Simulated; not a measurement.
# CH5FN2SSi at 8 levels of theory: results, times and hardware

CH5FN2SSi has 11 atoms, and is taken here as neutral and with spin multiplicity 1. A run at the CCSD(T)/def2-TZVPP level (278 basis functions) finished in 4.2 min, on 4 threads of an AMD EPYC 7B13 (Zen 3).

Neighbour distances include: Si–F 1.69 Å, C–S 1.76 Å, Si–N 1.94 Å, C–N 1.30 to 1.33 Å. Single points, computed with an electronic-structure code. Each one ran with 4 threads of an AMD EPYC 7B13 (Zen 3).

| Method | Basis | Energy (hartree) | Correlation energy (hartree) | HOMO–LUMO gap (eV) | Dipole (D) | Wall time | Notes |
| --- | --- | --- | --- | --- | --- | --- | --- |
| PBE-D4 | def2-TZVPP (278 functions) | −937.73574 | – | 2.00 | 6.51 | 3.0 s | also forces |
| r²SCAN-D4 | def2-TZVPP (278 functions) | −938.14036 | – | 2.32 | 6.79 | 5.5 s | also forces |
| B3LYP-D4 | def2-TZVPP (278 functions) | −938.37326 | – | 3.48 | 6.79 | 6.5 s | also forces |
| PBE0-D4 | def2-TZVPP (278 functions) | −937.79474 | – | 3.88 | – | 3.7 s |  |
| ωB97X-V | def2-TZVPP (278 functions) | −938.12465 | – | 8.22 | – | 8.5 s |  |
| B2PLYP | def2-TZVPP (278 functions) | −937.89564 | – | – | – | 7.5 s | 14 frozen orbitals |
| MP2 | def2-QZVPP (518 functions) | −936.97809 | −1.20640 | – | – | 25 s | 14 frozen orbitals |
| CCSD(T) | def2-TZVPP (278 functions) | −936.94809 | −1.20828 | – | – | 4.2 min | 14 frozen orbitals |

At the same numerical settings on the same kind of machine, r²SCAN-D4/def2-TZVPP took about 1.8 times as long as PBE-D4/def2-TZVPP, and B3LYP-D4/def2-TZVPP about 2.2 times. No ratio to PBE-D4/def2-TZVPP is drawn for the other higher levels, since the runs differ in settings.

The CCSD(T)/def2-TZVPP run was launched with `dft run in.yaml --threads 4 --pin off --events-out ev --progress --plain --max-ram 10444MiB`.

Each time is the wall time of a single run on a shared host, where other jobs can slow it. The program was a development build of December 2026, and later builds may differ in speed. Unless noted, its times include a search for a lower state from other starts. The results hold for the settings shown, and need not be converged.
